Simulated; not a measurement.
What PBE and CCSD(T) cost for CH4AlClSe

CH4AlClSe (SMILES Cl[CH2][AlH][SeH]) has 8 atoms, and is taken here as neutral and with spin multiplicity 1. A run at the CCSD(T)/def2-TZVPP level (219 basis functions) finished in 69 s, on 4 threads of an Arm Neoverse V2. Every run below took under five minutes.

Neighbour distances include: Al–Se 2.30 Å, C–Cl 1.79 Å, Al–C 1.97 Å, Se–H 1.47 Å. Single points, run with an electronic-structure code. Each run used 4 threads of an Arm Neoverse V2.

Method     Basis                       Energy (hartree)  Correlation energy (hartree)  HOMO–LUMO gap (eV)  Dipole (D)  Wall time  Notes
PBE-D4     def2-TZVPP (219 functions)  −3144.03414       –                             4.28                1.58        1.8 s      also forces
r²SCAN-D4  def2-TZVPP (219 functions)  −3144.67959       –                             4.85                1.72        3.7 s      also forces
B3LYP-D4   def2-TZVPP (219 functions)  −3144.85987       –                             5.67                1.72        3.4 s      also forces
PBE0-D4    def2-TZVPP (219 functions)  −3144.17832       –                             6.11                –           2.4 s
ωB97X-V    def2-TZVPP (219 functions)  −3144.43106       –                             10.25               –           6.0 s
B2PLYP     def2-TZVPP (219 functions)  −3144.10636       –                             –                   –           3.8 s      20 frozen orbitals
MP2        def2-QZVPP (406 functions)  −3142.65956       −1.05589                      –                   –           13 s       20 frozen orbitals
CCSD(T)    def2-TZVPP (219 functions)  −3142.32335       −0.78856                      –                   –           69 s       20 frozen orbitals

On like hardware and at like settings, r²SCAN-D4/def2-TZVPP took about 2.0 times as long as PBE-D4/def2-TZVPP, and B3LYP-D4/def2-TZVPP about 1.9 times. No ratio to PBE-D4/def2-TZVPP is drawn for the other higher levels, since the runs differ in settings.

The CCSD(T)/def2-TZVPP run was launched with:
    dft run in.yaml --threads 4 --pin off --events-out ev --progress --plain --max-ram 10444MiB

Times are wall-clock times, each measured once on a host shared with other jobs, which makes it rough. The times of the program are those of a development build of December 2026. Unless noted, its times include a search for a lower state from other starts. The results hold for the settings shown, and need not be converged.
